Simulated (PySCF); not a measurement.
# How long does PBE0 take for C4H12OSi2?

C4H12OSi2 (SMILES CCC1C[SiH2]O[SiH2]1) has 19 atoms, and is taken here as neutral and with spin multiplicity 1. A TDDFT calculation at the PBE0/def2-SVPD level (247 basis functions) needed 48 s in PySCF, on 1 thread of an Arm Neoverse V2. Every run below took under a minute.

Neighbour distances include: Si–O 1.64 Å, Si–C 1.91 Å, C–C 1.52 to 1.54 Å, Si–H 1.46 Å. TDDFT calculations with polarisability, computed with PySCF 2.14.0 (with in-house routines). Settings: density fitting. Each one ran with 1 thread of an Arm Neoverse V2.
- KT3 (pcSseg-0, 95 functions; 6 singlets and 5 triplets): 16 s; lowest singlet excitation 6.44 eV, HOMO–LUMO gap 6.34 eV
- PBE0 (def2-SVPD, 247 functions; 6 singlets and 2 triplets): 48 s; lowest singlet excitation 6.83 eV, HOMO–LUMO gap 8.10 eV

No cost ratio is given, since the runs differ in settings.

Each time is the wall time of a single run on a host shared with other jobs, which makes it rough. Results belong to these settings; their convergence is not shown here.
